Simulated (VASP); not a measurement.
# What PBE and r²SCAN cost for LiMnO3

The system is a crystal of composition LiMnO3. A run at the r²SCAN level (10 atoms, 7×7×7 k mesh) needed 19 min in VASP, with 1 MPI rank on an Intel Xeon (Emerald Rapids).

Cell: 20 atoms, space group R3c, edges of 10.009, 5.005 and 5.339 Å, angles of 117.9°, 117.9° and 60°, 9.74 Å³ per atom. Single point with forces, stress and populations, computed with VASP 6.6.1. Settings: plane waves to 750 eV with PAW (Li_sv, Mn_pv, O); a 2×4×4 shifted k mesh; spin-polarised; symmetry off. PBE+U (U = 4.72 eV on Mn) took 30 min with 1 MPI rank on an Intel Xeon. Result: no gap, pressure −1.7 GPa, largest force 1.117 eV/Å, net moment 8.00 μB.

The forces show that the atoms are well away from equilibrium.

Another cell: 10 atoms, space group R3c, edges of 5.025, 5.025 and 5.362 Å, angles of 117.9°, 117.9° and 60°, 9.86 Å³ per atom. Single point with forces and stress, run with VASP 6.6.1. Settings: plane waves to 830 eV with PAW (Li_sv, Mn_pv, O); a 7×7×7 k mesh; no spin polarisation. r²SCAN took 19 min with 1 MPI rank on an Intel Xeon (Emerald Rapids). Result: no gap, pressure −24.3 GPa, largest force 1.750 eV/Å.

The forces show that the atoms are well away from equilibrium. The time of r²SCAN includes a first step with PBE, which took 5.4 min.

Each step of the r²SCAN run was launched with `mpirun -np 1 vasp_std > vasp.out`.

Each time is the wall time of a single run on a shared host, where other jobs can slow it. Results belong to these settings; their convergence is not shown here.
